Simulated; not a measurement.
Timings for CoAl3: PBE and r²SCAN

The system is a crystal of composition CoAl3. A run at the r²SCAN level (4 atoms, 12×12×12 k mesh) needed 14 s, on 1 thread of an Arm Neoverse V2. Every run below took under a minute.

Cell: 4 atoms, space group Fm-3m, edges of 4.246 Å, angles of 60°, 13.53 Å³ per atom. Single points with forces and stress, computed with an electronic-structure code. Settings: a 12×12×12 k mesh. Each run used 1 thread of an Arm Neoverse V2.

Method  Basis        Gap (eV)  Pressure (GPa)  Wall time  Notes
PBE     PAW, 420 eV  none      0.0             17 s       spin-polarised; also populations
r²SCAN  PAW, 500 eV  none      −4.4            14 s       no spin polarisation; also fields on a grid

No ratio is drawn from the two times, since the runs differ in settings.

The r²SCAN run was launched with:
    dft run input.yaml --threads 1 --pin off --max-ram 2560MiB --backend cpu --events-out ev --progress --plain --runs-dir out

Each time is the wall time of a single run on a host shared with other jobs, which makes it rough. The times of the program are those of a development build of December 2026. Some runs may not have reached the lowest state. The results hold for the settings shown, and need not be converged.
